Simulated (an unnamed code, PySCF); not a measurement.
How long does BHandHLYP take for C5H7FSi?

C5H7FSi (SMILES FC1([SiH3])C=CC=C1) has 14 atoms, and is taken here as neutral and with spin multiplicity 1. An NMR calculation at the BHandHLYP/pcSseg-1 level (161 basis functions) needed 16 s in PySCF, on 1 thread of an Arm Neoverse V1.

Neighbour distances include: Si–C 1.96 Å, C–F 1.38 Å, C–C 1.35 to 1.47 Å, Si–H 1.46 Å. Single points, run with the unnamed code. Each one ran with 2 threads of an AMD EPYC (Zen 3).

Method     Basis                     Energy (hartree)  HOMO–LUMO gap (eV)  Notes
r²SCAN-D4  def2-SVP (137 functions)  −583.52178        3.80                no search from other starts
HF         STO-3G (46 functions)     −574.67044        –

Another geometry was used too. Neighbour distances include: Si–C 1.95 Å, C–F 1.39 Å, C–C 1.36 to 1.50 Å, Si–H 1.49 Å. NMR calculation, computed with PySCF 2.14.0 (with in-house routines). Settings: pcSseg-1 (161 functions); density fitting. BHandHLYP took 16 s on 1 thread of an Arm Neoverse V1. Result: mean C shielding 49.4 ppm, mean H shielding 26.04 ppm, HOMO–LUMO gap 7.27 eV.

The r²SCAN-D4/def2-SVP run was launched with:
    dft run input.yaml --threads 2 --pin off --max-ram 5220MiB --events-out events.jsonl --progress --plain --runs-dir runs

Each time is the wall time of a single run on a shared host, where other jobs can slow it. The results hold for the settings shown, and need not be converged.
